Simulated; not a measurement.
# The cost of calculations on C6H7ClN2

C6H7ClN2 (SMILES CCc1cc(Cl)cnn1) has 16 atoms, and is taken here as neutral and with spin multiplicity 1. A run at the r²SCAN-D4/def2-SVP level (165 basis functions) took 2.6 s, on 4 threads of an Arm Neoverse V1.

Neighbour distances include: C–Cl 1.73 Å, N–N 1.30 Å, C–N 1.31 to 1.32 Å, C–C 1.38 to 1.53 Å. Single points, run with an electronic-structure code. Each one ran with 4 threads of an Arm Neoverse V1.
- r²SCAN-D4 (def2-SVP, 165 functions; no search from other starts): 2.6 s; energy −801.89721 hartree
- HF (STO-3G, 56 functions): 0.30 s; energy −790.51838 hartree

No cost ratio is given, since the runs differ in settings.

The r²SCAN-D4/def2-SVP run was launched with `dft run input.yaml --threads 4 --pin off --max-ram 7830MiB --events-out events.jsonl --progress --plain --runs-dir runs`.

Each time is the wall time of a single run on a host shared with other jobs, which makes it rough. The program was a development build of December 2026, and later builds may differ in speed. Unless noted, its times include a search for a lower state from other starts. The results hold for the settings shown, and need not be converged.
